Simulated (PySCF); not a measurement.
# C3H6NO2: results and run times by method

C3H6NO2 (SMILES C=CNC([O-])O) has 12 atoms, and is taken here with a charge of −1 and with spin multiplicity 1. An NMR calculation at the PBE0/pcSseg-1 level (132 basis functions) needed 6.3 s in PySCF, on 1 thread of an Intel Xeon 6975P-C (Granite Rapids).

Neighbour distances include: C–O 1.28 to 1.47 Å, C–N 1.34 to 1.51 Å, C–C 1.36 Å, O–H 0.97 Å. NMR calculation, run with PySCF 2.14.0 (with in-house routines). Settings: pcSseg-1 (132 functions); density fitting. PBE0 took 6.3 s on 1 thread of an Intel Xeon 6975P-C (Granite Rapids). Result: mean C shielding 82.9 ppm, mean H shielding 27.75 ppm, HOMO–LUMO gap 6.68 eV.

The geometry is the same as above. Single point, run with PySCF 2.14.0 (with in-house routines). Settings: ma-def2-TZVP (246 functions); density fitting. ωB97X-D3(BJ) took 8.8 s on 1 thread of an Intel Xeon 6975P-C (Granite Rapids). Result: energy −323.36646 hartree, HOMO–LUMO gap 7.39 eV.

Times are wall-clock times, each measured once on a host shared with other jobs, which makes it rough. The results hold for the settings shown, and need not be converged.
